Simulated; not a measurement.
# The cost of calculations on Zr3TiO8

The system is a crystal of composition Zr3TiO8. A run at the HSE06 level (12 atoms, 4×4×4 k mesh) finished in 28 s, on 8 threads of an Intel Xeon 6975P-C (Granite Rapids). Every run below took under a minute.

Cell: 12 atoms, space group P-43m, edges of 5.053, 5.053 and 5.054 Å, angles of 90°, 10.75 Å³ per atom. Single points with forces and stress, computed with an electronic-structure code. Settings: no spin polarisation. Each one ran with 8 threads of an Intel Xeon 6975P-C (Granite Rapids).

| Method | Basis | k mesh | Gap (eV) | Pressure (GPa) | Largest force (eV/Å) | Wall time |
| --- | --- | --- | --- | --- | --- | --- |
| PBEsol | PAW (an earlier set), 420 eV | 8×8×8 | 3.46 | 0.0 | 0.002 | 5.2 s |
| r²SCAN | PAW (an earlier set), 500 eV | 6×6×6 | 3.93 | 3.3 | 0.095 | 6.2 s |
| HSE06 | PAW (an earlier set), 420 eV | 4×4×4 | 5.19 | 0.5 | 0.226 | 28 s |

No ratio to PBEsol is drawn for r²SCAN or HSE06, since the runs differ in settings.

Starting cell: 12 atoms, space group P-42m, edges of 5.062, 5.062 and 5.203 Å, angles of 90°, 11.11 Å³ per atom. Relaxations of cell and atoms, computed with an electronic-structure code. Settings: a 4×4×4 k mesh; no spin polarisation. Hardware for each run: 8 threads of an Intel Xeon Platinum 8488C (Sapphire Rapids).

| Method | Basis | Relaxed volume (Å³/atom) | Gap (eV) | Wall time |
| --- | --- | --- | --- | --- |
| PBE | PAW (an earlier set), 420 eV | 11.11 | 3.41 | 21 s |
| r²SCAN | PAW (an earlier set), 500 eV | 10.91 | 3.92 | 27 s |

No ratio is drawn from the two times, since the runs differ in settings.

The HSE06 run was launched with `dft run input.yaml --threads 8 --pin off --max-ram 22528MiB --backend cpu --events-out ev --progress --plain --runs-dir out`.

Times are wall-clock times, each measured once on a host shared with other jobs, which makes it rough. The times of the program are those of a development build of December 2026. Gaps are read on the k mesh, which can miss the band edges. The results hold for the settings shown, and need not be converged.
